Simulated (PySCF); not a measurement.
# How long does B3LYP take for CH6O2SeSi?

CH6O2SeSi (SMILES CO[SiH](O)[SeH]) has 11 atoms, and is taken here as neutral and with spin multiplicity 1. An NMR calculation at the B3LYP/pcSseg-2 level (298 basis functions) took 39 s in PySCF, on 1 thread of an Arm Neoverse V1.

Neighbour distances include: Si–Se 2.29 Å, Si–O 1.65 Å, C–O 1.40 Å, Se–H 1.47 Å. NMR calculations, run with PySCF 2.14.0 (with in-house routines). Settings: pcSseg-2 (298 functions); density fitting. Each run used 1 thread of an Arm Neoverse V1.

| Method | Mean C shielding (ppm) | Mean H shielding (ppm) | HOMO–LUMO gap (eV) | Wall time |
| --- | --- | --- | --- | --- |
| LDA | 125.1 | 27.33 | 5.05 | 48 s |
| PBE | 124.3 | 27.91 | 5.07 | 54 s |
| B3LYP | 125.3 | 28.23 | 6.56 | 39 s |
| PBE0 | 130.7 | 28.06 | 7.08 | 47 s |
| ωB97X-D | 131.1 | 28.22 | 10.63 | 58 s |

At the same numerical settings on the same kind of machine, PBE0 took about 0.87 times as long as PBE. A ratio under one can come from fewer iterations or a quieter host.

Each time is the wall time of a single run on a shared host, where other jobs can slow it. The results hold for the settings shown, and need not be converged.
